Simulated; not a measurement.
# The cost of calculations on BAsH

BAsH has 3 atoms, and is taken here as neutral and with spin multiplicity 6, which need not be its ground state. A run at the CCSDTQ/cc-pVDZ level (46 basis functions) needed 36 s, on one NVIDIA H100 GPU and 2 threads of an AMD EPYC 7R13 (Zen 3). Every run below took under a minute.

Neighbour distances: B–As 1.98 Å, As–H 1.55 Å. Single points, run with an electronic-structure code. Settings: cc-pVDZ (46 functions); unrestricted.

| Method | Energy (hartree) | Correlation energy (hartree) | Wall time | Hardware | Notes |
| --- | --- | --- | --- | --- | --- |
| LDA | −2257.33595 | – | 0.85 s | 1 thread, AMD EPYC 7R13 (Zen 3) |  |
| PBE | −2260.55910 | – | 1.4 s | 1 thread, AMD EPYC 7R13 (Zen 3) |  |
| r²SCAN | −2260.92476 | – | 1.8 s | 1 thread, AMD EPYC 7R13 (Zen 3) |  |
| HF | −2259.16885 | – | 0.54 s | 1 thread, AMD EPYC 7R13 (Zen 3) |  |
| B3LYP | −2260.97254 | – | 1.2 s | 1 thread, AMD EPYC 7R13 (Zen 3) |  |
| PBE0 | −2260.63545 | – | 1.2 s | 1 thread, AMD EPYC 7R13 (Zen 3) |  |
| ωB97M-V | −2260.78771 | – | 4.4 s | 1 thread, AMD EPYC 7R13 (Zen 3) |  |
| B2PLYP | −2260.47968 | – | 1.4 s | 1 thread, AMD EPYC 7R13 (Zen 3) | 15 frozen orbitals |
| RPA@PBE | −2259.37805 | −0.23298 | 2.2 s | 1 thread, AMD EPYC 7R13 (Zen 3) | 15 frozen orbitals |
| CCSD(T) | −2259.30118 | −0.13233 | 1.8 s | 1 thread, AMD EPYC 7R13 (Zen 3) | 15 frozen orbitals |
| CCSDT(Q) | −2259.30238 | −0.13353 | 8.5 s | 1 thread, AMD EPYC 7R13 (Zen 3) | 15 frozen orbitals |
| CCSDTQ | −2259.30241 | −0.13356 | 36 s | 1 × NVIDIA H100 + 2 threads, AMD EPYC 7R13 (Zen 3) | 15 frozen orbitals |

No ratio to PBE is drawn for the higher levels, because of different hardware or searches for a lower state. CCSDTQ lies 1.23 millihartree below CCSD(T).

The CCSDTQ run was launched with `dft run in.yaml --threads 2 --pin off --events-out ev --progress --plain --max-ram 16896MiB --backend cuda --devices 0, --max-vram 18GiB`.

Times are wall-clock times, each measured once on a host shared with other jobs, which makes it rough. Other jobs may have used the GPU too. The program was a development build of December 2026, and later builds may differ in speed. Unless noted, its times include a search for a lower state from other starts. Results belong to these settings; their convergence is not shown here.
